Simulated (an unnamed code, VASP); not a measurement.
# The cost of calculations on SnP3O9

The system is a periodic cell of composition SnP3O9. A run at the r²SCAN level (26 atoms, 5×5×3 k mesh) finished in 3.0 min in the unnamed code, on 1 thread of an Arm Neoverse V1.

Cell: 26 atoms, space group P312, edges of 6.830, 6.830 and 10.415 Å, angles of 90°, 90° and 120°, 16.18 Å³ per atom. Single points with forces and stress, run with the unnamed code. Settings: no spin polarisation.
- PBE-D3(BJ) (plane waves to 420 eV with PAW; 3×3×2 mesh): 5.1 s on 4 threads of an Arm Neoverse V2; gap 3.32 eV, pressure 4.4 GPa, largest force 0.969 eV/Å
- r²SCAN (plane waves to 500 eV with PAW; 5×5×3 mesh; also populations and field gradients): 3.0 min on 1 thread of an Arm Neoverse V1; gap 3.77 eV, pressure 1.1 GPa, largest force 0.257 eV/Å

No cost ratio is given, since the runs differ in hardware and settings.

The cell is the same as above. Single point with forces, stress and field gradients, computed with VASP 6.6.1. Settings: plane waves to 520 eV with PAW (O, P, Sn_d); a 5×5×3 k mesh; no spin polarisation. r²SCAN result: gap 3.76 eV, pressure 0.2 GPa, largest force 0.032 eV/Å.

The r²SCAN (unnamed code) run was launched with `dft run input.yaml --threads 1 --pin off --max-ram 2560MiB --backend cpu --events-out ev --progress --plain --runs-dir out`.

Times are wall-clock times, each measured once on a shared host, where other jobs can slow it. The times of the unnamed code are those of a development build of December 2026. Gaps are read on the k mesh, which can miss the band edges. Results belong to these settings; their convergence is not shown here.
